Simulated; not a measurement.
Timings for C8H21NSn: PBE, PBE0 and more

C8H21NSn has 31 atoms, and is taken here as neutral and with spin multiplicity 3, which need not be its ground state. A run at the PBE0-D4/def2-TZVP level (455 basis functions) finished in 65 s, on 4 threads of an Arm Neoverse V2. Every run below took under five minutes.

Neighbour distances include: Sn–N 2.07 Å, Sn–C 2.17 to 2.19 Å, C–N 1.45 Å, C–C 1.53 Å. Single points, computed with an electronic-structure code. Settings: def2-TZVP (455 functions); unrestricted; no search from other starts; core potential. Each one ran with 4 threads of an Arm Neoverse V2.

Method     Energy (hartree)  Wall time  Notes
PBE-D4     −586.00947        30 s       started from an earlier run
r²SCAN-D4  −586.36171        56 s       started from an earlier run
PBE0-D4    −586.07058        65 s

No ratio to PBE-D4 is drawn for r²SCAN-D4 or PBE0-D4, because of different settings or a start from an earlier run.

The PBE0-D4 run was launched with:
    dft run in.yaml --threads 4 --pin off --events-out ev --progress --plain --max-ram 6963MiB

Each time is the wall time of a single run on a shared host, where other jobs can slow it. The times of the program are those of a development build of December 2026. The results hold for the settings shown, and need not be converged.
